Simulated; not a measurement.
# Timings for AuGa32N32: PBEsol and HSE06

The system is a supercell of composition AuGa32N32 with a charge of +1 per cell. A run at the HSE06 level (65 atoms, 1×1×1 shifted k mesh) needed 16 s, on one NVIDIA GB200 GPU and 8 threads of an Arm Neoverse V2. Every run below took under a minute.

Cell: 65 atoms, edges of 8.996 Å, angles of 90°, 11.20 Å³ per atom. Single point with forces, populations and analysis of states, computed with an electronic-structure code. Settings: plane waves to 420 eV with PAW; a 1×1×1 shifted k mesh; no spin polarisation; symmetry off. HSE06 took 16 s on one NVIDIA GB200 GPU and 8 threads of an Arm Neoverse V2. Result: gap 4.00 eV, largest force 0.253 eV/Å.

Starting cell: 65 atoms, edges of 8.996 Å, angles of 90°, 11.20 Å³ per atom. Its atoms' positions may differ from those above. Relaxation of the atoms, run with an electronic-structure code. Further output: populations. Settings: plane waves to 420 eV with PAW; a 1×1×1 shifted k mesh; no spin polarisation; symmetry off. PBEsol took 12 s on one NVIDIA GB200 GPU and 8 threads of an Arm Neoverse V2. Result: gap 2.74 eV.

The HSE06 run was launched with `dft run in.yaml --threads 8 --pin off --max-ram 118750MiB --runs-dir r --events-out ev --progress --plain --backend cuda --devices 0, --max-vram 170GiB`.

Times are wall-clock times, each measured once on a host shared with other jobs, which makes it rough. Other jobs may have used the GPU too. The program was a development build of December 2026, and later builds may differ in speed. Gaps lie between the cell's highest filled and lowest empty level on the k mesh. The 1×1×1 mesh is coarse, and a denser one would cost more. The results hold for the settings shown, and need not be converged.
